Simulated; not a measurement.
AgPF4 at 3 levels of theory: results, times and hardware

AgPF4 has 6 atoms, and is taken here as neutral and with spin multiplicity 1. A geometry optimisation at the PBE0-D4/def2-TZVP level (201 basis functions) finished in 41 s, on 4 threads of an Arm Neoverse V1. Every run below took under a minute.

Neighbour distances: Ag–P 2.51 Å, Ag–F 2.28 Å, P–F 1.57 to 2.04 Å. Single points, run with an electronic-structure code. Each run used 2 threads of an Arm Neoverse V2.

Method     Basis                     Energy (hartree)  HOMO–LUMO gap (eV)  Wall time  Notes
r²SCAN-D4  def2-SVP (105 functions)  −887.19909        2.49                2.9 s      no search from other starts; core potential
HF         STO-3G (56 functions)     −5875.47535       –                   2.2 s

No ratio is drawn from the two times, since the runs differ in settings.

The starting geometry is the same as above. Geometry optimisation, run with an electronic-structure code. Settings: def2-TZVP (201 functions); core potential. PBE0-D4 took 41 s on 4 threads of an Arm Neoverse V1. Result: energy −887.54352 hartree, dipole 5.78 D.

The PBE0-D4/def2-TZVP run was launched with:
    dft run in.yaml --threads 4 --pin off --events-out ev --progress --plain --max-ram 10444MiB

Times are wall-clock times, each measured once on a host shared with other jobs, which makes it rough. The program was a development build of December 2026, and later builds may differ in speed. Unless noted, its times include a search for a lower state from other starts. Results belong to these settings; their convergence is not shown here.
